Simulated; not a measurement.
# La2O3 at 7 levels of theory: results, times and hardware

La2O3 has 5 atoms, and is taken here with a charge of −1 and with spin multiplicity 2. A run at the CCSD(T)/def2-SVPD level (139 basis functions) took 3.9 min, on 4 threads of an Intel Xeon at 2.5 GHz, building on an earlier run. Every run below took under five minutes.

Neighbour distances: La–La 3.05 Å, La–O 2.22 Å. Single points, run with an electronic-structure code. Settings: unrestricted; no search from other starts; core potential; started from an earlier run. Hardware for each run: 4 threads of an Intel Xeon at 2.5 GHz.

| Method | Basis | Energy (hartree) | Correlation energy (hartree) | Wall time | Notes |
| --- | --- | --- | --- | --- | --- |
| PBE-D4 | def2-TZVPD (206 functions) | −289.02425 | – | 12 s | also forces |
| r²SCAN-D4 | def2-TZVPD (206 functions) | −289.12265 | – | 21 s |  |
| B3LYP-D4 | def2-TZVPD (206 functions) | −289.21652 | – | 17 s |  |
| PBE0-D4 | def2-TZVPD (206 functions) | −288.94125 | – | 17 s |  |
| ωB97X-V | def2-TZVPD (206 functions) | −289.04021 | – | 47 s |  |
| MP2 | def2-TZVPD (206 functions) | −288.40409 | −1.24303 | 11 s | 3 frozen orbitals |
| CCSD(T) | def2-SVPD (139 functions) | −287.96282 | −1.06268 | 3.9 min | 3 frozen orbitals |

No ratio to PBE-D4/def2-TZVPD is drawn for the higher levels, since the runs differ in settings. The highest filled level lies above zero in at least one run, where the extra charge is then held only by the finite basis. The T1 diagnostic reaches 0.068, so coupled cluster is less dependable here than usual.

The CCSD(T)/def2-SVPD run was launched with `dft run in.yaml --threads 4 --pin off --events-out ev --progress --plain --max-ram 4787MiB`.

Times are wall-clock times, each measured once on a shared host, where other jobs can slow it. The times of the program are those of a development build of December 2026. The results hold for the settings shown, and need not be converged.
